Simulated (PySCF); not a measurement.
# The cost of calculations on HoH4

HoH4 has 5 atoms, and is taken here with a charge of −1 and with spin multiplicity 1. A run at the TPSSh level (53 basis functions) needed 2.7 s in PySCF, on 2 threads of an Arm Neoverse V2, building on an earlier run. Every run below took under ten seconds.

Neighbour distances: Ho–H 2.08 Å. Single points with forces, computed with PySCF 2.14.0. Settings: Ho lcecp-1-SVP with ECP56, H def2-SVP (53 functions); density fitting; 10 f electrons in the core, outside the multiplicity; started from an earlier run. Hardware for each run: 2 threads of an Arm Neoverse V2.
- TPSS: 3.0 s; energy −40.03948 hartree, HOMO–LUMO gap 4.60 eV
- TPSSh: 2.7 s; energy −40.03457 hartree, HOMO–LUMO gap 5.39 eV

No cost ratio is given, because of a start from an earlier run.

The TPSSh run was launched with `OMP_NUM_THREADS=2 python run.py`.

Each time is the wall time of a single run on a shared host, where other jobs can slow it. The results hold for the settings shown, and need not be converged.
